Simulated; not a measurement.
# Timings for C5H3FN2O: HF and r²SCAN

C5H3FN2O (SMILES Cc1noc(F)c1C#N) has 12 atoms, and is taken here as neutral and with spin multiplicity 1. A run at the r²SCAN-D4/def2-SVP level (141 basis functions) finished in 1.9 s, on 4 threads of an Arm Neoverse V1. Every run below took under ten seconds.

Neighbour distances include: C–F 1.31 Å, N–O 1.36 Å, C–O 1.33 Å, C–N 1.14 to 1.30 Å. Single points, run with an electronic-structure code. Hardware for each run: 4 threads of an Arm Neoverse V1.

| Method | Basis | Energy (hartree) | Wall time | Notes |
| --- | --- | --- | --- | --- |
| r²SCAN-D4 | def2-SVP (141 functions) | −476.22546 | 1.9 s | no search from other starts |
| HF | STO-3G (48 functions) | −468.08429 | 0.22 s |  |

No cost ratio is given, since the runs differ in settings.

The r²SCAN-D4/def2-SVP run was launched with `dft run input.yaml --threads 4 --pin off --max-ram 7830MiB --events-out events.jsonl --progress --plain --runs-dir runs`.

Times are wall-clock times, each measured once on a host shared with other jobs, which makes it rough. The program was a development build of December 2026, and later builds may differ in speed. Unless noted, its times include a search for a lower state from other starts. The results hold for the settings shown, and need not be converged.
